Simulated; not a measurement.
# LiSi2: results and run times by method

LiSi2 has 3 atoms, and is taken here with a charge of −1 and with spin multiplicity 1. A run at the CCSD(T)/def2-TZVPD level (103 basis functions) needed 1.0 s, on 4 threads of an Arm Neoverse V2, building on an earlier run. Every run below took under ten seconds.

Neighbour distances: Si–Si 2.12 Å, Li–Si 2.55 Å. Single points, run with an electronic-structure code. Settings: def2-TZVPD (103 functions). Each run used 4 threads of an Arm Neoverse V2.

| Method | Energy (hartree) | Correlation energy (hartree) | HOMO–LUMO gap (eV) | Wall time | Notes |
| --- | --- | --- | --- | --- | --- |
| PBE-D4 | −586.19573 | – | 0.90 | 0.50 s | no search from other starts; started from an earlier run |
| r²SCAN-D4 | −586.44353 | – | 1.22 | 1.1 s | no search from other starts; started from an earlier run |
| PBE0-D4 | −586.24176 | – | 2.05 | 0.50 s |  |
| CCSD(T) | −585.58902 | −0.31815 | – | 1.0 s | 10 frozen orbitals; no search from other starts; started from an earlier run |

No ratio to PBE-D4 is drawn for r²SCAN-D4, PBE0-D4 or CCSD(T), because of different settings or a start from an earlier run. The highest filled level lies above zero in at least one run, where the extra charge is then held only by the finite basis.

The CCSD(T) run was launched with `dft run in.yaml --threads 4 --pin off --events-out ev --progress --plain --max-ram 3916MiB`.

Times are wall-clock times, each measured once on a host shared with other jobs, which makes it rough. The program was a development build of December 2026, and later builds may differ in speed. Unless noted, its times include a search for a lower state from other starts. Results belong to these settings; their convergence is not shown here.
